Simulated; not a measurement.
# Mo3Os at 2 levels of theory: results, times and hardware

The system is a crystal of composition Mo3Os. A run at the r²SCAN level (4 atoms, 14×14×4 k mesh) needed 20 s, on 1 thread of an Intel Xeon Platinum 8259CL (Cascade Lake).

Starting cell: 8 atoms, space group P4/mmm, edges of 5.883, 5.883 and 4.486 Å, angles of 90°, 19.41 Å³ per atom. Relaxation of cell and atoms, computed with an electronic-structure code. Settings: plane waves to 420 eV with PAW; a 3×3×4 k mesh; no spin polarisation. PBE took 1.8 min on 1 thread of an Intel Xeon Platinum 8259CL (Cascade Lake). Result: relaxed volume 17.12 Å³/atom, no gap.

Another cell: 4 atoms, space group P4/mmm, edges of 2.734, 2.734 and 8.394 Å, angles of 90°, 15.68 Å³ per atom. Single point with forces and stress, computed with an electronic-structure code. Settings: plane waves to 500 eV with PAW; a 14×14×4 k mesh; no spin polarisation. r²SCAN took 20 s on 1 thread of an Intel Xeon Platinum 8259CL (Cascade Lake). Result: no gap, pressure −3.7 GPa, largest force 0.200 eV/Å.

The r²SCAN run was launched with `dft run input.yaml --threads 1 --pin off --max-ram 2560MiB --backend cpu --events-out ev --progress --plain --runs-dir out`.

Times are wall-clock times, each measured once on a host shared with other jobs, which makes it rough. The times of the program are those of a development build of December 2026. Results belong to these settings; their convergence is not shown here.
